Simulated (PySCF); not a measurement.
# What KT3 and PBE0 cost for C6H5ClO

C6H5ClO (SMILES OC1=CC=CC1=CCl) has 13 atoms, and is taken here as neutral and with spin multiplicity 1. A run at the PBE0/def2-SVP level (141 basis functions) finished in 6.6 s in PySCF, on 1 thread of an Arm Neoverse V2.

Neighbour distances include: C–Cl 1.70 Å, C–O 1.35 Å, C–C 1.34 to 1.47 Å, O–H 0.96 Å. Single point, run with PySCF 2.14.0 (with in-house routines). Settings: def2-SVP (141 functions); density fitting; continuum solvent, benzene. PBE0 took 6.6 s on 1 thread of an Arm Neoverse V2. Result: energy −766.14782 hartree, HOMO–LUMO gap 3.92 eV, dipole 2.14 D.

The geometry is the same as above. NMR calculation, computed with PySCF 2.14.0 (with in-house routines). Settings: pcSseg-1 (168 functions); density fitting; continuum solvent, benzene. KT3 took 13 s on 1 thread of an Arm Neoverse V2. Result: mean C shielding 61.0 ppm, mean H shielding 26.02 ppm, HOMO–LUMO gap 2.07 eV.

Each time is the wall time of a single run on a host shared with other jobs, which makes it rough. Results belong to these settings; their convergence is not shown here.
